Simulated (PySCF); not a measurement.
# Timings for C3H4BrF3O: PW91 and PBE0

C3H4BrF3O (SMILES FC(F)(F)OCCBr) has 12 atoms, and is taken here as neutral and with spin multiplicity 1. A TDDFT calculation at the PBE0/def2-SVPD level (225 basis functions) finished in 46 s in PySCF, on 1 thread of an Arm Neoverse V1.

Neighbour distances include: C–Br 1.94 Å, C–F 1.32 to 1.35 Å, C–O 1.32 to 1.44 Å, C–C 1.51 Å. TDDFT calculations with polarisability, computed with PySCF 2.14.0 (with in-house routines). Settings: density fitting. Each one ran with 1 thread of an Arm Neoverse V1.

| Method | Basis | Lowest singlet excitation (eV) | HOMO–LUMO gap (eV) | Wall time | Notes |
| --- | --- | --- | --- | --- | --- |
| PW91 | 6-31G* (138 functions) | 6.04 | 5.61 | 20 s | 6 singlets; Tamm–Dancoff |
| PBE0 | def2-SVPD (225 functions) | 6.12 | 7.74 | 46 s | 6 singlets and 2 triplets; also fields on a grid |

No ratio is drawn from the two times, since the runs differ in settings.

Each time is the wall time of a single run on a host shared with other jobs, which makes it rough. The results hold for the settings shown, and need not be converged.
